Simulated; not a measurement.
The cost of calculations on C3H12ClGeN3

C3H12ClGeN3 has 20 atoms, and is taken here with a charge of −1 and with spin multiplicity 2. A run at the PBE0-D4/def2-TZVPD level (430 basis functions) finished in 18 s, on one NVIDIA H100 GPU and 2 threads of an AMD EPYC 7R13 (Zen 3).

Neighbour distances include: Ge–Cl 2.20 Å, Ge–N 1.81 Å, C–N 1.45 Å, N–H 1.02 Å. Single points, run with an electronic-structure code. Settings: def2-TZVPD (430 functions); unrestricted; no search from other starts. Each one ran with one NVIDIA H100 GPU and 2 threads of an AMD EPYC 7R13 (Zen 3).

Method      Energy (hartree)  Wall time  Notes
PBE-D4      −2822.32760       8.5 s      started from an earlier run
PBE0-D4     −2822.44092       18 s
r²SCAN0-D4  −2822.91766       17 s       started from an earlier run

No ratio to PBE-D4 is drawn for PBE0-D4 or r²SCAN0-D4, because of different settings or a start from an earlier run. The highest filled level lies above zero in at least one run, where the extra charge is then held only by the finite basis.

The PBE0-D4 run was launched with:
    dft run in.yaml --threads 2 --pin off --events-out ev --progress --plain --max-ram 32768MiB --backend cuda --devices 0, --max-vram 18GiB

Each time is the wall time of a single run on a shared host, where other jobs can slow it. Other jobs may have used the GPU too. The times of the program are those of a development build of December 2026. Results belong to these settings; their convergence is not shown here.
